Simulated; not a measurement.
# The cost of calculations on RuCd3

The system is a crystal of composition RuCd3. A relaxation of cell and atoms at the r²SCAN level (4 atoms, 4×4×4 k mesh) finished in 50 s, on 1 thread of an Arm Neoverse V1.

Starting cell: 4 atoms, space group Pm-3m, edges of 4.438 Å, angles of 90°, 21.86 Å³ per atom. Relaxation of cell and atoms, computed with an electronic-structure code. Settings: plane waves to 500 eV with PAW; a 4×4×4 k mesh; no spin polarisation. r²SCAN took 50 s on 1 thread of an Arm Neoverse V1. Result: relaxed volume 17.82 Å³/atom, no gap.

Starting cell: 4 atoms, space group Pm-3m, edges of 4.356 Å, angles of 90°, 20.66 Å³ per atom. Relaxation of cell and atoms, computed with an electronic-structure code. Settings: plane waves to 420 eV with PAW; a 4×4×4 k mesh; no spin polarisation. PBE took 13 s on 1 thread of an Arm Neoverse V1. Result: relaxed volume 18.41 Å³/atom, no gap.

The r²SCAN run was launched with `dft run input.yaml --threads 1 --pin off --max-ram 2560MiB --backend cpu --events-out ev --progress --plain --runs-dir out`.

Each time is the wall time of a single run on a shared host, where other jobs can slow it. The times of the program are those of a development build of December 2026. Results belong to these settings; their convergence is not shown here.
